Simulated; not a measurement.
# How long does HSE06 take for ZnSi11HO24?

The system is a supercell of composition ZnSi11HO24 with a charge of −1 per cell. A run at the HSE06 level (37 atoms, 1×1×1 shifted k mesh) finished in 24 s, on 8 threads of an Arm Neoverse V2, building on an earlier run. Every run below took under a minute.

Cell: 37 atoms, edges of 7.454, 7.454 and 10.042 Å, angles of 70.3°, 70.3° and 71.4°, 13.00 Å³ per atom. Single points with forces, run with an electronic-structure code. Settings: a 1×1×1 shifted k mesh; no spin polarisation. Each run used 8 threads of an Arm Neoverse V2.
- PBE (plane waves to 550 eV with PAW (an earlier set)): 4.2 s; gap 4.67 eV, largest force 0.023 eV/Å
- r²SCAN (plane waves to 500 eV with PAW (an earlier set)): 5.7 s; gap 5.22 eV, largest force 0.404 eV/Å
- HSE06 (plane waves to 420 eV with PAW (an earlier set); started from an earlier run; also populations and analysis of states): 24 s; gap 6.50 eV, largest force 0.615 eV/Å

No ratio to PBE is drawn for r²SCAN or HSE06, since the runs differ in settings.

The HSE06 run was launched with `dft run input.yaml --threads 8 --pin off --max-ram 19783MiB --backend cpu --events-out ev --progress --plain --runs-dir out`.

Each time is the wall time of a single run on a shared host, where other jobs can slow it. The program was a development build of December 2026, and later builds may differ in speed. Gaps lie between the cell's highest filled and lowest empty level on the k mesh. The 1×1×1 mesh is coarse, and a denser one would cost more. Results belong to these settings; their convergence is not shown here.
